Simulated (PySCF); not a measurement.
Timings for C6H11N: revPBE and BHandHLYP

C6H11N (SMILES C1CC2(C1)CNC2) has 18 atoms, and is taken here as neutral and with spin multiplicity 1. An NMR calculation at the BHandHLYP/pcSseg-1 level (174 basis functions) finished in 21 s in PySCF, on 1 thread of an Arm Neoverse V2. Every run below took under a minute.

Neighbour distances: C–N 1.47 Å, C–C 1.53 to 1.54 Å, N–H 1.01 Å, C–H 1.09 to 1.10 Å. NMR calculations, computed with PySCF 2.14.0 (with in-house routines). Settings: pcSseg-1 (174 functions); density fitting; continuum solvent, tetrahydrofuran. Each one ran with 1 thread of an Arm Neoverse V2.

Method     Mean C shielding (ppm)  Mean H shielding (ppm)  HOMO–LUMO gap (eV)  Wall time
revPBE     139.0                   29.16                   5.58                18 s
BHandHLYP  145.2                   29.40                   9.91                21 s

On like hardware and at like settings, BHandHLYP took about 1.2 times as long as revPBE.

Times are wall-clock times, each measured once on a host shared with other jobs, which makes it rough. The results hold for the settings shown, and need not be converged.
